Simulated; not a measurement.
The cost of calculations on GeSi6

GeSi6 has 7 atoms, and is taken here with a charge of −1 and with spin multiplicity 2. A run at the RPA@PBE/def2-TZVPD level (312 basis functions) needed 21 s, on 4 threads of an Intel Xeon Platinum 8175M (Skylake), building on an earlier run. Every run below took under a minute.

Neighbour distances: Ge–Si 2.33 to 2.39 Å, Si–Si 2.30 to 2.61 Å. Single points, computed with an electronic-structure code. Settings: unrestricted; no search from other starts. Hardware for each run: 4 threads of an Intel Xeon Platinum 8175M (Skylake).

Method     Basis                       Energy (hartree)  Correlation energy (hartree)  Wall time  Notes
PBE-D4     def2-TZVPD (312 functions)  −3812.90020       –                             16 s       started from an earlier run; also forces
B97M-V     def2-TZVPD (312 functions)  −3813.21545       –                             46 s       started from an earlier run
r²SCAN-D4  def2-TZVPD (312 functions)  −3813.88573       –                             35 s       started from an earlier run
HF         STO-3G (72 functions)       −3764.94602       –                             2.4 s
PBE0-D4    def2-TZVPD (312 functions)  −3813.07454       –                             32 s       started from an earlier run
MP2        def2-TZVPD (312 functions)  −3809.82661       −0.91372                      44 s       39 frozen orbitals; started from an earlier run
RPA@PBE    def2-TZVPD (312 functions)  −3810.30917       −1.50683                      21 s       39 frozen orbitals; started from an earlier run

No ratio to PBE-D4/def2-TZVPD is drawn for the higher levels, since the runs differ in settings. The highest filled level lies above zero in at least one run, where the extra charge is then held only by the finite basis. ⟨S²⟩ of the unrestricted determinant reaches 2.28, against 0.75 for a pure spin state.

The RPA@PBE/def2-TZVPD run was launched with:
    dft run in.yaml --threads 4 --pin off --events-out ev --progress --plain --max-ram 4787MiB

Times are wall-clock times, each measured once on a host shared with other jobs, which makes it rough. The times of the program are those of a development build of December 2026. The results hold for the settings shown, and need not be converged.
